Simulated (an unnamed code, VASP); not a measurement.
Timings for Al15N15O: PBE, HSE06 and more

The system is a supercell of composition Al15N15O with a charge of −2 per cell. A run at the HSE06 level (31 atoms, 1×1×1 shifted k mesh) finished in 3.7 s in the unnamed code, on 8 threads of an AMD EPYC 9R45 (Zen 5), building on an earlier run.

Cell: 31 atoms, edges of 6.260, 6.260 and 10.035 Å, angles of 90°, 90° and 120°, 10.98 Å³ per atom. Single points with forces, run with the unnamed code. Settings: a 1×1×1 shifted k mesh; no spin polarisation. Each one ran with 8 threads of an AMD EPYC 9R45 (Zen 5).

Method  Basis                         Gap (eV)  Largest force (eV/Å)  Wall time  Notes
LDA     PAW (an earlier set), 420 eV  4.12      0.320                 0.64 s
PBE     PAW (an earlier set), 550 eV  4.24      0.017                 0.85 s
r²SCAN  PAW (an earlier set), 500 eV  4.81      0.284                 1.2 s
HSE06   PAW (an earlier set), 420 eV  5.55      0.299                 3.7 s      started from an earlier run; also populations and analysis of states

No ratio to PBE is drawn for r²SCAN or HSE06, since the runs differ in settings. The gap is 1.43 eV wider with HSE06 than with LDA.

The cell is the same as above. Single points with forces and stress, run with VASP 6.6.1. Settings: plane waves to 520 eV with PAW (Al, N, O); a 1×1×1 shifted k mesh; no spin polarisation. Hardware for each run: 1 MPI rank on an Intel Xeon 6975P-C (Granite Rapids).

Method  Largest force (eV/Å)  Notes
LDA     0.433                 also fields on a grid
r²SCAN  0.449
HSE06   0.438                 PRECFOCK = Fast; also fields on a grid

The HSE06 (unnamed code) run was launched with:
    dft run input.yaml --threads 8 --pin off --max-ram 18841MiB --backend cpu --events-out ev --progress --plain --runs-dir out

Times are wall-clock times, each measured once on a shared host, where other jobs can slow it. The unnamed code was a development build of December 2026, and later builds may differ in speed. Gaps lie between the cell's highest filled and lowest empty level on the k mesh. The 1×1×1 mesh is coarse, and a denser one would cost more. The results hold for the settings shown, and need not be converged.
